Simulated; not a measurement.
# How long does r²SCAN take for GaSi2H2OF?

GaSi2H2OF has 7 atoms, and is taken here as neutral and with spin multiplicity 1. A run at the r²SCAN-D4/def2-SVP level (106 basis functions) took 1.1 s, on 2 threads of an Intel Xeon 6975P-C (Granite Rapids).

Neighbour distances include: Ga–O 1.90 Å, Si–Si 2.29 Å, Si–F 1.63 Å, Si–O 1.58 Å. Single points, computed with an electronic-structure code. Each one ran with 2 threads of an Intel Xeon 6975P-C (Granite Rapids).
- r²SCAN-D4 (def2-SVP, 106 functions; no search from other starts): 1.1 s; energy −2679.47748 hartree, HOMO–LUMO gap 2.34 eV
- HF (STO-3G, 48 functions): 0.95 s; energy −2645.05577 hartree

No ratio is drawn from the two times, since the runs differ in settings.

The r²SCAN-D4/def2-SVP run was launched with `dft run input.yaml --threads 2 --pin off --max-ram 4350MiB --events-out events.jsonl --progress --plain --runs-dir runs`.

Each time is the wall time of a single run on a host shared with other jobs, which makes it rough. The program was a development build of December 2026, and later builds may differ in speed. Unless noted, its times include a search for a lower state from other starts. Results belong to these settings; their convergence is not shown here.
